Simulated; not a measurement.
# What PBE and CCSDT(Q) cost for AlAs

AlAs has 2 atoms, and is taken here with a charge of −1 and with spin multiplicity 4, which need not be its ground state. A run at the CCSDT(Q)/aug-cc-pVDZ level (63 basis functions) took 5.4 min, on 1 thread of an AMD EPYC. Every run below took under ten minutes.

Neighbour distances: Al–As 2.42 Å. Single points, run with an electronic-structure code. Settings: unrestricted.

| Method | Basis | Energy (hartree) | Correlation energy (hartree) | Wall time | Hardware | Notes |
| --- | --- | --- | --- | --- | --- | --- |
| PBE | aug-cc-pVDZ (63 functions) | −2477.76856 | – | 36 s | 1 thread, AMD EPYC |  |
| r²SCAN | aug-cc-pVDZ (63 functions) | −2478.20097 | – | 98 s | 1 thread, AMD EPYC |  |
| HF | aug-cc-pVDZ (63 functions) | −2476.06831 | – | 41 s | 1 thread, AMD EPYC |  |
| B3LYP | aug-cc-pVDZ (63 functions) | −2478.29721 | – | 54 s | 1 thread, AMD EPYC |  |
| PBE0 | aug-cc-pVDZ (63 functions) | −2477.85394 | – | 58 s | 1 thread, AMD EPYC |  |
| ωB97M-V | aug-cc-pVDZ (63 functions) | −2478.09285 | – | 1.8 min | 1 thread, AMD EPYC |  |
| B2PLYP | aug-cc-pVDZ (63 functions) | −2477.69591 | – | 20 s | 1 thread, AMD EPYC | 19 frozen orbitals |
| MP2 | aug-cc-pVDZ (63 functions) | −2476.18339 | −0.11508 | 48 s | 1 thread, AMD EPYC | 19 frozen orbitals |
| RPA@PBE | aug-cc-pVDZ (63 functions) | −2476.30743 | −0.26411 | 41 s | 1 thread, AMD EPYC | 19 frozen orbitals |
| CCSD(T) | aug-cc-pVTZ (109 functions) | −2476.34096 | −0.19664 | 27 s | 1 × NVIDIA H100 + 2 threads, AMD EPYC 7R13 (Zen 3) | 19 frozen orbitals; also forces |
| CCSDT(Q) | aug-cc-pVDZ (63 functions) | −2476.23819 | −0.17142 | 5.4 min | 1 thread, AMD EPYC | 19 frozen orbitals |

No ratio to PBE/aug-cc-pVDZ is drawn for the higher levels, because of different hardware or settings or searches for a lower state. Some correlated runs don't start from the lowest Hartree–Fock determinant. The highest filled level lies above zero in at least one run, where the extra charge is then held only by the finite basis. ⟨S²⟩ of the unrestricted determinant reaches 4.00, against 3.75 for a pure spin state.

The CCSDT(Q)/aug-cc-pVDZ run was launched with `dft run in.yaml --threads 1 --pin off --events-out ev --progress --plain --max-ram 2393MiB`.

Times are wall-clock times, each measured once on a host shared with other jobs, which makes it rough. Other jobs may have used the GPU too. The times of the program are those of a development build of December 2026. Unless noted, its times include a search for a lower state from other starts. Results belong to these settings; their convergence is not shown here.
